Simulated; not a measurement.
How long does r²SCAN take for ZrSn3O8?

The system is a crystal of composition ZrSn3O8. A relaxation of cell and atoms at the r²SCAN level (12 atoms, 6×6×6 k mesh) finished in 2.8 min, on 2 threads of a virtual AMD Turin (Zen 5). Every run below took under five minutes.

Starting cell: 12 atoms, space group P-42m, edges of 5.038, 5.038 and 5.378 Å, angles of 90°, 11.37 Å³ per atom. Relaxation of cell and atoms, computed with an electronic-structure code. Settings: plane waves to 500 eV with PAW; a 6×6×6 k mesh; no spin polarisation. r²SCAN took 2.8 min on 2 threads of a virtual AMD Turin (Zen 5). Result: relaxed volume 11.40 Å³/atom, gap 2.52 eV.

Starting cell: 12 atoms, space group P-42m, edges of 5.092, 5.092 and 5.469 Å, angles of 90°, 11.81 Å³ per atom. Relaxation of cell and atoms, run with an electronic-structure code. Settings: plane waves to 420 eV with PAW; a 6×6×6 k mesh; no spin polarisation. PBE took 2.1 min on 2 threads of an Arm Neoverse V2. Result: relaxed volume 11.83 Å³/atom, gap 1.67 eV.

The r²SCAN run was launched with:
    dft run input.yaml --threads 2 --pin off --max-ram 5120MiB --backend cpu --events-out ev --progress --plain --runs-dir out

Each time is the wall time of a single run on a host shared with other jobs, which makes it rough. The program was a development build of December 2026, and later builds may differ in speed. Gaps are read on the k mesh, which can miss the band edges. The results hold for the settings shown, and need not be converged.
